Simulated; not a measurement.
# What PBE and PBE0 cost for InBH2F2

InBH2F2 (SMILES F[BH][InH][F]) has 6 atoms, and is taken here as neutral and with spin multiplicity 1. A geometry optimisation at the PBE0-D4/def2-SVPD level (114 basis functions) took 47 s, on 1 thread of an Arm Neoverse V2. Every run below took under a minute.

Neighbour distances at the start include: In–F 2.03 Å, In–B 2.29 Å, B–F 1.33 Å, In–H 1.73 Å. Geometry optimisations, computed with an electronic-structure code. Settings: def2-SVPD (114 functions); core potential. Hardware for each run: 1 thread of an Arm Neoverse V2.

| Method | Energy (hartree) | Dipole (D) | Wall time |
| --- | --- | --- | --- |
| PBE-D4 | −415.52630 | 3.60 | 18 s |
| PBE0-D4 | −415.52599 | 3.58 | 47 s |

No cost ratio is given, because of possibly different numbers of steps.

The PBE0-D4 run was launched with `dft run input.yaml --threads 1 --pin off --max-ram 2560MiB --backend cpu --events-out ev --progress --plain --runs-dir out`.

Each time is the wall time of a single run on a host shared with other jobs, which makes it rough. The program was a development build of December 2026, and later builds may differ in speed. Unless noted, its times include a search for a lower state from other starts. Results belong to these settings; their convergence is not shown here.
